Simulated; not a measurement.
# What PBE and MP2 cost for Si4H2O9

Si4H2O9 has 15 atoms, and is taken here as neutral and with spin multiplicity 1. A run at the MP2/def2-SVP level (208 basis functions) needed 10 s, on 6 threads of an Intel Xeon at 2.5 GHz, building on an earlier run. Every run below took under a minute.

Neighbour distances include: Si–Si 2.58 to 2.67 Å, Si–O 1.55 to 1.87 Å, O–O 1.47 Å, Si–H 1.48 Å. Single points, computed with an electronic-structure code. Settings: no search from other starts. Each run used 6 threads of an Intel Xeon at 2.5 GHz.
- PBE-D4 (def2-TZVP, 439 functions; started from an earlier run; also forces): 16 s; energy −1835.75478 hartree, HOMO–LUMO gap 1.48 eV, dipole 7.50 D
- r²SCAN-D4 (def2-TZVP, 439 functions; started from an earlier run): 22 s; energy −1836.61244 hartree, HOMO–LUMO gap 1.88 eV
- HF (STO-3G, 83 functions): 1.5 s; energy −1808.30270 hartree, HOMO–LUMO gap 9.54 eV
- BHLYP-D4 (def2-TZVP, 439 functions; started from an earlier run): 37 s; energy −1836.70960 hartree, HOMO–LUMO gap 5.68 eV
- PBE0-D4 (def2-TZVP, 439 functions; started from an earlier run): 40 s; energy −1835.82153 hartree, HOMO–LUMO gap 3.53 eV
- MP2 (def2-SVP, 208 functions; 29 frozen orbitals; started from an earlier run): 10 s; energy −1832.11992 hartree, correlation energy −1.99184 hartree

No ratio to PBE-D4/def2-TZVP is drawn for the higher levels, since the runs differ in settings.

The MP2/def2-SVP run was launched with `dft run in.yaml --threads 6 --pin off --events-out ev --progress --plain --max-ram 7833MiB`.

Each time is the wall time of a single run on a host shared with other jobs, which makes it rough. The times of the program are those of a development build of December 2026. The results hold for the settings shown, and need not be converged.
